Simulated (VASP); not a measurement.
Na3N at 3 levels of theory: results, times and hardware

The system is a crystal of composition Na3N. A run at the r²SCAN level (4 atoms, 4×4×4 k mesh) finished in 71 s in VASP, with 1 MPI rank on an AMD EPYC 7R13 (Zen 3). Every run below took under five minutes.

Cell: 4 atoms, space group Fm-3m, edges of 4.450 Å, angles of 60°, 15.58 Å³ per atom. Single points, computed with VASP 6.6.1. Settings: no spin polarisation.

Method  Basis                   k mesh  Gap (eV)  Pressure (GPa)  Wall time  Hardware                                                 Notes
PBE     PAW (N, Na_pv), 600 eV  3×5×5   none      −0.1            40 s       1 MPI rank, AMD EPYC 7R13 (Zen 3)                        symmetry off
PBEsol  PAW (N, Na_pv), 600 eV  4×4×4   none      −1.1            8.3 s      1 MPI rank, Intel Xeon Platinum 8488C (Sapphire Rapids)
r²SCAN  PAW (N, Na_pv), 660 eV  4×4×4   0.07      −2.8            71 s       1 MPI rank, AMD EPYC 7R13 (Zen 3)                        also fields on a grid

No ratio to PBE is drawn for r²SCAN, since the runs differ in settings. The time of r²SCAN includes a first step with PBE, which took 13 s.

Each step of the r²SCAN run was launched with:
    mpirun -np 1 vasp_std > vasp.out

Each time is the wall time of a single run on a shared host, where other jobs can slow it. Gaps are read on the k mesh, which can miss the band edges. The 3×5×5 mesh is coarse, and a denser one would cost more. Results belong to these settings; their convergence is not shown here.
